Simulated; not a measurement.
# How long does r²SCAN take for C4H8B2Si?

C4H8B2Si (SMILES BB1C=CC=C1[SiH3]) has 15 atoms, and is taken here as neutral and with spin multiplicity 1. A run at the r²SCAN-D4/def2-SVP level (142 basis functions) needed 9.4 s, on 2 threads of an Intel Xeon at 2.5 GHz (Skylake/Cascade Lake). Every run below took under ten seconds.

Neighbour distances include: Si–C 1.87 Å, C–C 1.34 to 1.47 Å, B–C 1.58 to 1.60 Å, B–B 1.61 Å. Single points, computed with an electronic-structure code. Each run used 2 threads of an Intel Xeon at 2.5 GHz (Skylake/Cascade Lake).
- r²SCAN-D4 (def2-SVP, 142 functions; no search from other starts): 9.4 s; energy −495.92334 hartree, HOMO–LUMO gap 2.19 eV
- HF (STO-3G, 47 functions): 2.0 s; energy −488.53660 hartree

No cost ratio is given, since the runs differ in settings.

The r²SCAN-D4/def2-SVP run was launched with `dft run input.yaml --threads 2 --pin off --max-ram 5220MiB --events-out events.jsonl --progress --plain --runs-dir runs`.

Times are wall-clock times, each measured once on a host shared with other jobs, which makes it rough. The program was a development build of December 2026, and later builds may differ in speed. Unless noted, its times include a search for a lower state from other starts. The results hold for the settings shown, and need not be converged.
